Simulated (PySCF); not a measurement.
# What mPW1PW91 and PBE0 cost for C8H15ClF2

C8H15ClF2 (SMILES CC(C)(C)C(Cl)(CF)CCF) has 26 atoms, and is taken here as neutral and with spin multiplicity 1. An NMR calculation at the PBE0/pcSseg-1 level (269 basis functions) finished in 72 s in PySCF, on 2 threads of an Intel Xeon Platinum 8259CL (Cascade Lake).

Neighbour distances: C–Cl 1.83 Å, C–F 1.37 to 1.38 Å, C–C 1.52 to 1.57 Å, C–H 1.10 Å. NMR calculations, run with PySCF 2.14.0 (with in-house routines). Settings: pcSseg-1 (269 functions); density fitting. Each one ran with 2 threads of an Intel Xeon Platinum 8259CL (Cascade Lake).

| Method | Mean C shielding (ppm) | Mean H shielding (ppm) | HOMO–LUMO gap (eV) | Wall time | Notes |
| --- | --- | --- | --- | --- | --- |
| PBE0 | 132.5 | 29.07 | 8.90 | 72 s | also field gradients |
| mPW1PW91 | 131.7 | 29.12 | 8.92 | 55 s |  |

No ratio is drawn from the two times, since the runs differ in settings.

Times are wall-clock times, each measured once on a shared host, where other jobs can slow it. The results hold for the settings shown, and need not be converged.
